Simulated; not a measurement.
# Timings for ZnGeH3: PBE, CCSD(T) and more

ZnGeH3 has 5 atoms, and is taken here with a charge of +1 and with spin multiplicity 1. A run at the CCSD(T)/def2-TZVPP level (154 basis functions) needed 13 s, on 2 threads of an Arm Neoverse V1. Every run below took under a minute.

Neighbour distances: Zn–Ge 2.51 Å, Ge–H 1.52 Å. Single points, computed with an electronic-structure code. Settings: def2-TZVPP (154 functions). Each run used 2 threads of an Arm Neoverse V1.

| Method | Energy (hartree) | Correlation energy (hartree) | HOMO–LUMO gap (eV) | Wall time | Notes |
| --- | --- | --- | --- | --- | --- |
| PBE-D4 | −3857.32929 | – | – | 1.9 s |  |
| r²SCAN-D4 | −3857.88299 | – | – | 3.8 s |  |
| B3LYP-D4 | −3858.02250 | – | – | 3.0 s |  |
| PBE0-D4 | −3857.40249 | – | 5.24 | 2.7 s |  |
| ωB97M-V | −3857.68771 | – | – | 9.0 s |  |
| CCSD(T) | −3855.38747 | −0.73183 | – | 13 s | 18 frozen orbitals |

At the same numerical settings on the same kind of machine, r²SCAN-D4 took about 2.0 times as long as PBE-D4, ωB97M-V about 4.7 times and CCSD(T) about 6.6 times.

The CCSD(T) run was launched with `dft run in.yaml --threads 2 --pin off --events-out ev --progress --plain --max-ram 4352MiB`.

Each time is the wall time of a single run on a host shared with other jobs, which makes it rough. The program was a development build of December 2026, and later builds may differ in speed. Unless noted, its times include a search for a lower state from other starts. Results belong to these settings; their convergence is not shown here.
